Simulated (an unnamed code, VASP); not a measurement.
# RbKF2: results and run times by method

The system is a crystal of composition RbKF2. A run at the G₀W₀@PBE level (4 atoms, 4×4×4 k mesh) took 46 min in VASP, with 1 MPI rank on an AMD EPYC (Zen 5).

Cell: 4 atoms, space group R-3m, edges of 6.726 Å, angles of 33.4°, 20.53 Å³ per atom. Single points, computed with VASP 6.6.1. Settings: a 4×4×4 k mesh; no spin polarisation.

| Method | Basis | Gap (eV) | Pressure (GPa) | Largest force (eV/Å) | Wall time | Hardware | Notes |
| --- | --- | --- | --- | --- | --- | --- | --- |
| PBE | PAW (F, K_sv, Rb_sv), 520 eV | 5.98 | 1.8 | 0.023 | 2.2 min | 1 MPI rank, AMD EPYC 7R13 (Zen 3) | also forces and stress |
| r²SCAN | PAW (F, K_sv, Rb_sv), 520 eV | 6.64 | 0.0 | 0.000 | 11 min | 1 MPI rank, AMD EPYC 7R13 (Zen 3) | also forces and stress |
| HSE06 | PAW (F, K_sv, Rb_sv), 520 eV | 7.95 | 1.0 | 0.030 | 2.0 h | 1 MPI rank, AMD EPYC (Zen 5) | also forces and stress |
| G₀W₀@PBE | PAW (F_GW, K_sv_GW, Rb_sv_GW), 500 eV | 9.21 | – | – | 46 min | 1 MPI rank, AMD EPYC (Zen 5) | 261 bands; screening to 120 eV; PRECFOCK = Fast |

On like hardware and at like settings, r²SCAN took about 5.3 times as long as PBE. No ratio to PBE is drawn for HSE06 or G₀W₀@PBE, since the runs differ in hardware and settings. From PBE to HSE06 the gap goes from 5.98 to 7.95 eV. The 9.21 eV of G₀W₀@PBE is a quasiparticle gap; its starting point has 6.00 eV. The times of r²SCAN and HSE06 include a first step with PBE, which took 1.7 min and 55 s. Of the 46 min for G₀W₀@PBE, the GW step itself took 41 min.

The cell is the same as above. Single points, run with the unnamed code. Settings: no spin polarisation.

| Method | Basis | k mesh | Gap (eV) | Pressure (GPa) | Largest force (eV/Å) | Notes |
| --- | --- | --- | --- | --- | --- | --- |
| PBE | PAW, 420 eV | 6×6×6 | 6.00 | 1.8 | 0.020 | also forces and stress |
| r²SCAN | PAW, 500 eV | 6×6×6 | 6.65 | 0.0 | 0.000 | also forces and stress |
| PBE0 | PAW, 420 eV | 6×6×6 | 8.73 | 0.8 | 0.027 | also forces, stress and bands on a path |
| G₀W₀@PBE | PAW, 420 eV | 4×4×4 | 9.36 | – | – | 567 empty bands; screening to 210 eV; contour deformation |

No ratio to PBE is drawn for r²SCAN, PBE0 or G₀W₀@PBE, since the runs differ in hardware and settings. The gap is 2.73 eV wider with PBE0 than with PBE. The 9.36 eV of G₀W₀@PBE is a quasiparticle gap; its starting point has 6.00 eV.

Starting cell: 4 atoms, space group R-3m, edges of 6.847 Å, angles of 33.5°, 21.75 Å³ per atom. Relaxation of cell and atoms, run with the unnamed code. Settings: plane waves to 500 eV with PAW; an 8×8×8 k mesh; no spin polarisation. r²SCAN result: relaxed volume 20.53 Å³/atom, gap 6.65 eV.

Each step of the G₀W₀@PBE (VASP) run was launched with `mpirun -np 1 vasp_std > vasp.out`.

Each time is the wall time of a single run on a host shared with other jobs, which makes it rough. The unnamed code was a development build of December 2026. Gaps are read on the k mesh, which can miss the band edges. Results belong to these settings; their convergence is not shown here.
